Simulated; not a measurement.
# Hg2CdSe3: results and run times by method

The system is a crystal of composition Hg2CdSe3. A run at the r²SCAN level (6 atoms, 8×8×4 k mesh) finished in 50 s, on 4 threads of an Intel Xeon 6975P-C (Granite Rapids), building on an earlier run. Every run below took under five minutes.

Cell: 6 atoms, space group C2, edges of 4.372, 4.372 and 10.064 Å, angles of 94.7°, 94.7° and 65.5°, 29.04 Å³ per atom. Single points, run with an electronic-structure code. Settings: no spin polarisation. Hardware for each run: 4 threads of an Intel Xeon 6975P-C (Granite Rapids).

| Method | Basis | k mesh | Gap (eV) | Pressure (GPa) | Largest force (eV/Å) | Wall time | Notes |
| --- | --- | --- | --- | --- | --- | --- | --- |
| LDA | PAW, 420 eV | 8×8×4 | 0.83 | −4.5 | 0.362 | 62 s | also forces, stress, bands on a path, DOS, Bader charges and populations |
| PBE | PAW, 420 eV | 4×4×2 | 0.96 | 0.1 | 0.014 | 2.1 s | also forces and stress |
| r²SCAN | PAW, 500 eV | 8×8×4 | 1.24 | – | – | 50 s | started from an earlier run; also bands on a path |

No ratio to PBE is drawn for r²SCAN, since the runs differ in settings.

The r²SCAN run was launched with `dft run input.yaml --threads 4 --pin off --max-ram 8192MiB --backend cpu --events-out ev --progress --plain --runs-dir out`.

Times are wall-clock times, each measured once on a host shared with other jobs, which makes it rough. The times of the program are those of a development build of December 2026. Gaps are read on the k mesh, which can miss the band edges. Results belong to these settings; their convergence is not shown here.
